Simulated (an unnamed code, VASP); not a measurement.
# The cost of calculations on NaFeO2

The system is a crystal of composition NaFeO2. A run at the PBEsol0 level (4 atoms, 5×5×5 k mesh) needed 5.1 min in the unnamed code, on 2 threads of an Intel Xeon Platinum 8488C (Sapphire Rapids).

Cell: 4 atoms, space group R-3m, edges of 5.614 Å, angles of 31.2°, 10.52 Å³ per atom. Single points with forces and stress, computed with the unnamed code. Settings: plane waves to 420 eV with PAW; spin-polarised.

| Method | k mesh | Gap (eV) | Pressure (GPa) | Largest force (eV/Å) | Net moment (μB) | Wall time | Hardware | Notes |
| --- | --- | --- | --- | --- | --- | --- | --- | --- |
| PBEsol | 7×7×7 | none | −1.0 | 0.118 | 4.73 | 6.8 s | 2 threads, Arm Neoverse V2 | also bands on a path |
| RPBE | 7×7×7 | none | 10.3 | 0.295 | 4.91 | 6.8 s | 2 threads, Arm Neoverse V2 | also bands on a path |
| PBEsol0 | 5×5×5 | 3.53 | −4.3 | 0.432 | 5.00 | 5.1 min | 2 threads, Intel Xeon Platinum 8488C (Sapphire Rapids) | also bands on a path and fields on a grid |
| PBEsol0 | 5×5×5 | 3.53 | −4.3 | 0.432 | 5.00 | 20 s | 1 × NVIDIA H100 + 2 threads, AMD EPYC 7R13 (Zen 3) |  |

No ratio to PBEsol is drawn for PBEsol0 (CPU) or PBEsol0 (GPU), since the runs differ in hardware and settings.

The cell is the same as above. Single points with forces, stress and populations, run with VASP 6.6.1. Settings: plane waves to 520 eV with PAW (Fe, Na_pv, O); spin-polarised.

| Method | k mesh | Gap (eV) | Pressure (GPa) | Largest force (eV/Å) | Net moment (μB) | Notes |
| --- | --- | --- | --- | --- | --- | --- |
| PBE | 10×10×10 | none | 5.2 | 0.179 | 4.81 |  |
| r²SCAN | 7×7×7 | 0.85 | −0.1 | 0.011 | 5.00 | also bands on a path |

The PBEsol0 (CPU) run was launched with `dft run input.yaml --threads 2 --pin off --max-ram 5632MiB --backend cpu --events-out ev --progress --plain --runs-dir out`.

Times are wall-clock times, each measured once on a shared host, where other jobs can slow it. Other jobs may have used the GPU too. The times of the unnamed code are those of a development build of December 2026. With spin, its times can include a search for a lower state. Gaps are read on the k mesh, which can miss the band edges. Some runs may not have reached the lowest state. Results belong to these settings; their convergence is not shown here.
